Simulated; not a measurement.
# How long does r²SCAN take for GaSi2H7O?

GaSi2H7O (SMILES [SiH3][O+]1[SiH2][GaH2-]1) has 11 atoms, and is taken here as neutral and with spin multiplicity 1. A run at the r²SCAN-D4/def2-SVP level (117 basis functions) finished in 1.2 s, on 2 threads of an Intel Xeon 6975P-C (Granite Rapids).

Neighbour distances include: Ga–Si 2.37 Å, Ga–O 2.19 Å, Si–O 1.64 to 1.77 Å, Ga–H 1.59 Å. Single points, computed with an electronic-structure code. Each run used 2 threads of an Intel Xeon 6975P-C (Granite Rapids).

| Method | Basis | Energy (hartree) | HOMO–LUMO gap (eV) | Wall time | Notes |
| --- | --- | --- | --- | --- | --- |
| r²SCAN-D4 | def2-SVP (117 functions) | −2582.70965 | 4.85 | 1.2 s | no search from other starts |
| HF | STO-3G (48 functions) | −2550.02249 | – | 0.20 s |  |

No ratio is drawn from the two times, since the runs differ in settings.

The r²SCAN-D4/def2-SVP run was launched with `dft run input.yaml --threads 2 --pin off --max-ram 4350MiB --events-out events.jsonl --progress --plain --runs-dir runs`.

Times are wall-clock times, each measured once on a host shared with other jobs, which makes it rough. The program was a development build of December 2026, and later builds may differ in speed. Unless noted, its times include a search for a lower state from other starts. The results hold for the settings shown, and need not be converged.
